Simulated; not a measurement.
# The cost of calculations on C4H4BFO

C4H4BFO (SMILES OC1=CC(F)=CB1) has 11 atoms, and is taken here as neutral and with spin multiplicity 1. A run at the r²SCAN-D4/def2-SVP level (118 basis functions) took 6.0 s, on 2 threads of an AMD EPYC (Zen 3). Every run below took under ten seconds.

Neighbour distances include: C–F 1.33 Å, C–O 1.35 Å, C–C 1.34 to 1.47 Å, B–C 1.53 to 1.61 Å. Single points, computed with an electronic-structure code. Each run used 2 threads of an AMD EPYC (Zen 3).
- r²SCAN-D4 (def2-SVP, 118 functions; no search from other starts): 6.0 s; energy −354.23148 hartree, HOMO–LUMO gap 1.60 eV
- HF (STO-3G, 39 functions): 0.78 s; energy −348.12477 hartree

No ratio is drawn from the two times, since the runs differ in settings.

The r²SCAN-D4/def2-SVP run was launched with `dft run input.yaml --threads 2 --pin off --max-ram 5220MiB --events-out events.jsonl --progress --plain --runs-dir runs`.

Times are wall-clock times, each measured once on a shared host, where other jobs can slow it. The times of the program are those of a development build of December 2026. Unless noted, its times include a search for a lower state from other starts. Results belong to these settings; their convergence is not shown here.
